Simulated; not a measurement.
# How long does revPBE0 take for CH5GaGe?

CH5GaGe has 8 atoms, and is taken here with a charge of +1 and with spin multiplicity 2. A run at the revPBE0/x2c-TZVPPall level (197 basis functions) took 22 s, on 2 threads of an AMD EPYC 7B13 (Zen 3).

Neighbour distances: Ge–C 1.95 Å, Ga–C 2.04 Å, Ge–H 1.54 Å, C–H 1.10 Å. Single point, run with an electronic-structure code. Settings: x2c-TZVPPall (197 functions); unrestricted. revPBE0 took 22 s on 2 threads of an AMD EPYC 7B13 (Zen 3). Result: energy −4083.22553 hartree.

Another geometry was used too. Neighbour distances: Ge–C 2.07 Å, Ga–C 2.24 Å, Ge–H 1.22 to 1.56 Å, C–H 0.99 to 1.13 Å. The geometry need not be a minimum. Single point with forces, computed with an electronic-structure code. Settings: aug-cc-pVDZ (140 functions); unrestricted. BHLYP took 34 s on 2 threads of an AMD EPYC 7B13 (Zen 3). Result: energy −4042.45634 hartree.

The revPBE0/x2c-TZVPPall run was launched with `dft run in.yaml --threads 2 --pin off --events-out ev --progress --plain --max-ram 4352MiB`.

Each time is the wall time of a single run on a shared host, where other jobs can slow it. The program was a development build of December 2026, and later builds may differ in speed. Unless noted, its times include a search for a lower state from other starts. The results hold for the settings shown, and need not be converged.
